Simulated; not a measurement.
CH8FNOSi2: results and run times by method

CH8FNOSi2 (SMILES C[SiH](F)N[SiH2]O) has 14 atoms, and is taken here as neutral and with spin multiplicity 1. A run at the CCSD(T)/def2-TZVPP level (320 basis functions) needed 7.0 s, on one NVIDIA H100 GPU and 2 threads of an AMD EPYC 7R13 (Zen 3). Every run below took under ten seconds.

Neighbour distances include: Si–F 1.61 Å, Si–O 1.64 Å, Si–N 1.71 to 1.73 Å, Si–C 1.85 Å. Single points, computed with an electronic-structure code. Hardware for each run: one NVIDIA H100 GPU and 2 threads of an AMD EPYC 7R13 (Zen 3).

Method     Basis                       Energy (hartree)  Correlation energy (hartree)  HOMO–LUMO gap (eV)  Dipole (D)  Wall time  Notes
PBE-D4     def2-TZVPP (320 functions)  −851.45833        –                             6.40                2.39        3.8 s      also forces
r²SCAN-D4  def2-TZVPP (320 functions)  −851.87788        –                             7.21                2.45        4.1 s      also forces
B3LYP-D4   def2-TZVPP (320 functions)  −852.12718        –                             8.14                2.45        4.5 s      also forces
PBE0-D4    def2-TZVPP (320 functions)  −851.53121        –                             8.68                –           3.6 s
ωB97X-V    def2-TZVPP (320 functions)  −851.88193        –                             13.05               –           4.4 s
B2PLYP     def2-TZVPP (320 functions)  −851.63976        –                             –                   –           3.4 s      14 frozen orbitals
MP2        def2-QZVPP (608 functions)  −850.73692        −1.21105                      –                   –           5.5 s      14 frozen orbitals
CCSD(T)    def2-TZVPP (320 functions)  −850.70092        −1.20737                      –                   –           7.0 s      14 frozen orbitals

No ratio to PBE-D4/def2-TZVPP is drawn for the higher levels, because of different settings or a GPU on a shared host.

The CCSD(T)/def2-TZVPP run was launched with:
    dft run in.yaml --threads 2 --pin off --events-out ev --progress --plain --max-ram 22528MiB --backend cuda --devices 0, --max-vram 18GiB

Times are wall-clock times, each measured once on a shared host, where other jobs can slow it. Other jobs may have used the GPU too. The program was a development build of December 2026, and later builds may differ in speed. Unless noted, its times include a search for a lower state from other starts. The results hold for the settings shown, and need not be converged.
